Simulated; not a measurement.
# C6H7ClO: results and run times by method

C6H7ClO (SMILES C=C1CC=C(Cl)C1O) has 15 atoms, and is taken here as neutral and with spin multiplicity 1. A run at the r²SCAN-D4/def2-SVP level (151 basis functions) needed 2.2 s, on 4 threads of an Arm Neoverse V1. Every run below took under ten seconds.

Neighbour distances include: C–Cl 1.71 Å, C–O 1.41 Å, C–C 1.32 to 1.52 Å, O–H 0.96 Å. Single points, run with an electronic-structure code. Each one ran with 4 threads of an Arm Neoverse V1.

| Method | Basis | Energy (hartree) | Wall time | Notes |
| --- | --- | --- | --- | --- |
| r²SCAN-D4 | def2-SVP (151 functions) | −767.64491 | 2.2 s | no search from other starts |
| HF | STO-3G (51 functions) | −756.86028 | 0.24 s |  |

No cost ratio is given, since the runs differ in settings.

The r²SCAN-D4/def2-SVP run was launched with `dft run input.yaml --threads 4 --pin off --max-ram 7830MiB --events-out events.jsonl --progress --plain --runs-dir runs`.

Times are wall-clock times, each measured once on a shared host, where other jobs can slow it. The times of the program are those of a development build of December 2026. Unless noted, its times include a search for a lower state from other starts. Results belong to these settings; their convergence is not shown here.
